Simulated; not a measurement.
# What PBE and CCSD(T) cost for Cd2Se2

Cd2Se2 has 4 atoms, and is taken here with a charge of +1 and with spin multiplicity 4, which need not be its ground state. A run at the CCSD(T)/def2-SVP level (126 basis functions) took 2.6 min, on 4 threads of an Arm Neoverse V2, building on an earlier run. Every run below took under five minutes.

Neighbour distances: Cd–Se 2.82 Å, Se–Se 2.28 Å. Single points, computed with an electronic-structure code. Settings: unrestricted; no search from other starts. Each one ran with 4 threads of an Arm Neoverse V2.

| Method | Basis | Energy (hartree) | Correlation energy (hartree) | Wall time | Notes |
| --- | --- | --- | --- | --- | --- |
| PBE-D4 | def2-TZVP (176 functions) | −5137.72650 | – | 3.4 s | core potential; started from an earlier run |
| r²SCAN-D4 | def2-TZVP (176 functions) | −5138.51316 | – | 9.5 s | core potential; started from an earlier run |
| HF | STO-3G (90 functions) | −15570.21532 | – | 2.2 s |  |
| PBE0-D4 | def2-TZVP (176 functions) | −5137.84733 | – | 7.0 s | core potential; started from an earlier run |
| r²SCANh-D4 | def2-TZVP (176 functions) | −5138.47540 | – | 12 s | core potential; started from an earlier run |
| ωB97X-V | def2-TZVP (176 functions) | −5137.89424 | – | 17 s | core potential; started from an earlier run |
| MP2 | def2-TZVP (176 functions) | −5134.71291 | −1.46513 | 7.5 s | 18 frozen orbitals; core potential; started from an earlier run |
| CCSD(T) | def2-SVP (126 functions) | −5133.72154 | −1.14806 | 2.6 min | 18 frozen orbitals; core potential; started from an earlier run |

No ratio to PBE-D4/def2-TZVP is drawn for the higher levels, because of different settings or a start from an earlier run.

The CCSD(T)/def2-SVP run was launched with `dft run in.yaml --threads 4 --pin off --events-out ev --progress --plain --max-ram 4787MiB`.

Times are wall-clock times, each measured once on a host shared with other jobs, which makes it rough. The times of the program are those of a development build of December 2026. Results belong to these settings; their convergence is not shown here.
